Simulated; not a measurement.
# C3H2SZn at 2 levels of theory: results, times and hardware

C3H2SZn has 7 atoms, and is taken here as neutral and with spin multiplicity 1. A run at the r²SCAN-D4/def2-SVP level (101 basis functions) took 3.3 s, on 2 threads of an Intel Xeon at 2.5 GHz (Skylake/Cascade Lake).

Neighbour distances: Zn–C 2.33 Å, C–S 1.66 Å, C–C 1.20 to 1.41 Å, C–H 1.05 to 1.09 Å. Single points, run with an electronic-structure code. Each one ran with 2 threads of an Intel Xeon at 2.5 GHz (Skylake/Cascade Lake).
- r²SCAN-D4 (def2-SVP, 101 functions; no search from other starts): 3.3 s; energy −2292.40429 hartree, HOMO–LUMO gap 1.45 eV
- HF (STO-3G, 44 functions): 3.9 s; energy −2263.57953 hartree

No ratio is drawn from the two times, since the runs differ in settings.

The r²SCAN-D4/def2-SVP run was launched with `dft run input.yaml --threads 2 --pin off --max-ram 4350MiB --events-out events.jsonl --progress --plain --runs-dir runs`.

Times are wall-clock times, each measured once on a shared host, where other jobs can slow it. The program was a development build of December 2026, and later builds may differ in speed. Unless noted, its times include a search for a lower state from other starts. Results belong to these settings; their convergence is not shown here.
